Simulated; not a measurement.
# What HF and r²SCAN cost for CH5NbO4

CH5NbO4 has 11 atoms, and is taken here as neutral and with spin multiplicity 1. A run at the r²SCAN-D4/def2-SVP level (126 basis functions) needed 5.7 s, on 2 threads of an Arm Neoverse V2.

Neighbour distances: Nb–O 1.75 to 2.55 Å, C–O 1.21 to 1.37 Å, O–H 0.96 to 0.97 Å. No bond of normal length joins CH3NbO4, H and H, which come within 0.82 Å. Single points, run with an electronic-structure code. Hardware for each run: 2 threads of an Arm Neoverse V2.
- r²SCAN-D4 (def2-SVP, 126 functions; no search from other starts; core potential): 5.7 s; energy −398.49286 hartree, HOMO–LUMO gap 0.52 eV
- HF (STO-3G, 57 functions): 1.7 s; energy −4051.56812 hartree

No ratio is drawn from the two times, since the runs differ in settings.

The r²SCAN-D4/def2-SVP run was launched with `dft run input.yaml --threads 2 --pin off --max-ram 6090MiB --events-out events.jsonl --progress --plain --runs-dir runs`.

Each time is the wall time of a single run on a host shared with other jobs, which makes it rough. The times of the program are those of a development build of December 2026. Unless noted, its times include a search for a lower state from other starts. Results belong to these settings; their convergence is not shown here.
